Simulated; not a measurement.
# C13H8OS at 2 levels of theory: results, times and hardware

C13H8OS has 23 atoms, and is taken here with a charge of +1 and with spin multiplicity 2. A run at the PBE0-D4/def2-SVP level (254 basis functions) took 35 s, on 4 threads of an Intel Xeon at 2.5 GHz. Every run below took under a minute.

Neighbour distances: C–S 1.75 Å, C–O 1.24 Å, C–C 1.39 to 1.49 Å, C–H 1.10 Å. Single points, run with an electronic-structure code. Settings: def2-SVP (254 functions); unrestricted; no search from other starts. Each one ran with 4 threads of an Intel Xeon at 2.5 GHz.

| Method | Energy (hartree) | Wall time | Notes |
| --- | --- | --- | --- |
| PBE-D4 | −971.98314 | 41 s | started from an earlier run |
| PBE0-D4 | −972.03774 | 35 s |  |

No cost ratio is given, since the runs differ in settings.

The PBE0-D4 run was launched with `dft run in.yaml --threads 4 --pin off --events-out ev --progress --plain --max-ram 6963MiB`.

Each time is the wall time of a single run on a shared host, where other jobs can slow it. The program was a development build of December 2026, and later builds may differ in speed. The results hold for the settings shown, and need not be converged.
